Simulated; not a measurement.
# How long does r²SCAN take for C8H4Al?

C8H4Al has 13 atoms, and is taken here with a charge of −1 and with spin multiplicity 3, which need not be its ground state. A run at the r²SCAN-D4/def2-TZVPD level (375 basis functions) needed 3.6 min, on 4 threads of an Arm Neoverse V1, building on an earlier run.

Neighbour distances: Al–C 1.98 Å, C–C 1.24 Å, C–H 1.08 Å. Single points, computed with an electronic-structure code. Settings: def2-TZVPD (375 functions); unrestricted; no search from other starts. Hardware for each run: 4 threads of an Arm Neoverse V1.

| Method | Energy (hartree) | Wall time | Notes |
| --- | --- | --- | --- |
| PBE-D4 | −548.95817 | 70 s |  |
| r²SCAN-D4 | −549.28382 | 3.6 min | started from an earlier run |

No cost ratio is given, since the runs differ in settings. The highest filled level lies above zero in at least one run, where the extra charge is then held only by the finite basis.

The r²SCAN-D4 run was launched with `dft run in.yaml --threads 4 --pin off --events-out ev --progress --plain --max-ram 4787MiB`.

Times are wall-clock times, each measured once on a shared host, where other jobs can slow it. The times of the program are those of a development build of December 2026. Results belong to these settings; their convergence is not shown here.
